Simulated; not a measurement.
# How long does CCSDT(Q) take for CH3Co?

CH3Co has 5 atoms, and is taken here as neutral and with spin multiplicity 5, which need not be its ground state. A run at the CCSDT(Q)/def2-SVP level (60 basis functions) finished in 23 s, on one NVIDIA H100 GPU and 2 threads of an AMD EPYC 7R13 (Zen 3). Every run below took under a minute.

Neighbour distances: Co–C 2.01 Å, C–H 1.10 Å. Single points, computed with an electronic-structure code. Settings: def2-SVP (60 functions); unrestricted.

| Method | Energy (hartree) | Correlation energy (hartree) | Wall time | Hardware | Notes |
| --- | --- | --- | --- | --- | --- |
| PBE | −1422.06592 | – | 13 s | 1 thread, AMD EPYC 7R13 (Zen 3) |  |
| r²SCAN | −1422.33647 | – | 11 s | 1 thread, AMD EPYC 7R13 (Zen 3) |  |
| HF | −1420.76292 | – | 4.2 s | 1 thread, AMD EPYC 7R13 (Zen 3) |  |
| B3LYP | −1422.41868 | – | 6.0 s | 1 thread, AMD EPYC 7R13 (Zen 3) |  |
| PBE0 | −1422.09989 | – | 6.0 s | 1 thread, AMD EPYC 7R13 (Zen 3) |  |
| ωB97M-V | −1422.26609 | – | 29 s | 1 thread, AMD EPYC 7R13 (Zen 3) |  |
| B2PLYP | −1422.01388 | – | 11 s | 1 thread, AMD EPYC 7R13 (Zen 3) | 10 frozen orbitals |
| RPA@PBE | −1421.24252 | −0.54109 | 15 s | 1 thread, AMD EPYC 7R13 (Zen 3) | 10 frozen orbitals |
| CCSD(T) | −1421.08982 | −0.32690 | 35 s | 1 thread, AMD EPYC 7R13 (Zen 3) | 10 frozen orbitals |
| CCSDT(Q) | −1421.09093 | −0.32801 | 23 s | 1 × NVIDIA H100 + 2 threads, AMD EPYC 7R13 (Zen 3) | 10 frozen orbitals |

No ratio to PBE is drawn for the higher levels, because of different hardware or searches for a lower state. CCSDT(Q) lies 1.11 millihartree below CCSD(T).

The CCSDT(Q) run was launched with `dft run in.yaml --threads 2 --pin off --events-out ev --progress --plain --max-ram 23808MiB --backend cuda --devices 0, --max-vram 18GiB`.

Times are wall-clock times, each measured once on a shared host, where other jobs can slow it. Other jobs may have used the GPU too. The program was a development build of December 2026, and later builds may differ in speed. Unless noted, its times include a search for a lower state from other starts. The results hold for the settings shown, and need not be converged.
